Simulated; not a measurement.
B2P3: results and run times by method

B2P3 has 5 atoms, and is taken here with a charge of −1 and with spin multiplicity 1. A run at the PBE0-D4/def2-TZVPD level (203 basis functions) finished in 2.8 s, on 4 threads of an Arm Neoverse V1. Every run below took under ten seconds.

Neighbour distances: P–P 2.20 Å, B–P 1.77 to 2.09 Å, B–B 1.70 Å. Single points, computed with an electronic-structure code. Settings: def2-TZVPD (203 functions); no search from other starts. Each run used 4 threads of an Arm Neoverse V1.

Method     Energy (hartree)  HOMO–LUMO gap (eV)  Wall time  Notes
PBE-D4     −1073.30422       0.71                1.9 s      started from an earlier run
r²SCAN-D4  −1073.72710       0.86                4.2 s      started from an earlier run
PBE0-D4    −1073.38300       2.20                2.8 s

No ratio to PBE-D4 is drawn for r²SCAN-D4 or PBE0-D4, because of different settings or a start from an earlier run. The highest filled level lies above zero in at least one run, where the extra charge is then held only by the finite basis.

The PBE0-D4 run was launched with:
    dft run in.yaml --threads 4 --pin off --events-out ev --progress --plain --max-ram 4787MiB

Each time is the wall time of a single run on a host shared with other jobs, which makes it rough. The program was a development build of December 2026, and later builds may differ in speed. Results belong to these settings; their convergence is not shown here.
